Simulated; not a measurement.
# Timings for Zr17SiS36: PBE and r²SCAN

The system is a supercell of composition Zr17SiS36. A run at the r²SCAN level (54 atoms, 2×2×2 k mesh) took 95 s, on 4 threads of an Arm Neoverse V2. Every run below took under five minutes.

Starting cell: 54 atoms, edges of 11.074, 11.074 and 12.082 Å, angles of 90°, 90° and 120°, 23.76 Å³ per atom. Relaxation of the atoms, run with an electronic-structure code. Further output: populations, fields on a grid and field gradients. Settings: plane waves to 420 eV with PAW; a 2×2×2 k mesh; no spin polarisation. PBE took 2.8 min on 4 threads of an Arm Neoverse V2. Result: gap 0.51 eV.

Cell: 54 atoms, edges of 11.074, 11.074 and 12.082 Å, angles of 90°, 90° and 120°, 23.76 Å³ per atom. Its atoms' positions may differ from those above. Single point with forces, stress, populations and field gradients, computed with an electronic-structure code. Settings: plane waves to 500 eV with PAW; a 2×2×2 k mesh; no spin polarisation. r²SCAN took 95 s on 4 threads of an Arm Neoverse V2. Result: gap 0.81 eV, pressure −0.6 GPa, largest force 0.068 eV/Å.

The r²SCAN run was launched with `dft run input.yaml --threads 4 --pin off --max-ram 8192MiB --backend cpu --events-out ev --progress --plain --runs-dir out`.

Each time is the wall time of a single run on a host shared with other jobs, which makes it rough. The times of the program are those of a development build of December 2026. Gaps lie between the cell's highest filled and lowest empty level on the k mesh. The results hold for the settings shown, and need not be converged.
